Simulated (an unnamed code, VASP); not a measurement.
# What PBE and r²SCAN cost for Al15O24

The system is a supercell of composition Al15O24 with a charge of −2 per cell. A run at the r²SCAN level (39 atoms, 3×3×3 k mesh) took 4.9 min in VASP, on one NVIDIA H100 GPU and 4 MPI ranks on an AMD EPYC 7R13 (Zen 3).

Cell: 39 atoms, edges of 6.999 Å, angles of 85.7°, 8.72 Å³ per atom. Single point with forces, stress, populations and field gradients, computed with VASP 6.6.1. Settings: plane waves to 580 eV with PAW (Al, O); a 3×3×3 k mesh; spin-polarised. r²SCAN took 4.9 min on one NVIDIA H100 GPU and 4 MPI ranks on an AMD EPYC 7R13 (Zen 3). Result: no gap, largest force 0.243 eV/Å, net moment 1.00 μB.

The time of r²SCAN includes a first step with PBE, which took 2.2 min. A busy host probably lengthened the run of r²SCAN.

Starting cell: 39 atoms, edges of 6.999 Å, angles of 85.7°, 8.72 Å³ per atom. Its atoms' positions may differ from those above. Relaxation of the atoms, computed with the unnamed code. Further output: populations, fields on a grid and field gradients. Settings: plane waves to 420 eV with PAW; a 3×3×3 k mesh; spin-polarised; PBE. Result: no gap, net moment 1.00 μB.

Each step of the r²SCAN run was launched with `mpirun -np 4 vasp_std > vasp.out`.

Each time is the wall time of a single run on a host shared with other jobs, which makes it rough. Other jobs may have used the GPU too. Results belong to these settings; their convergence is not shown here.
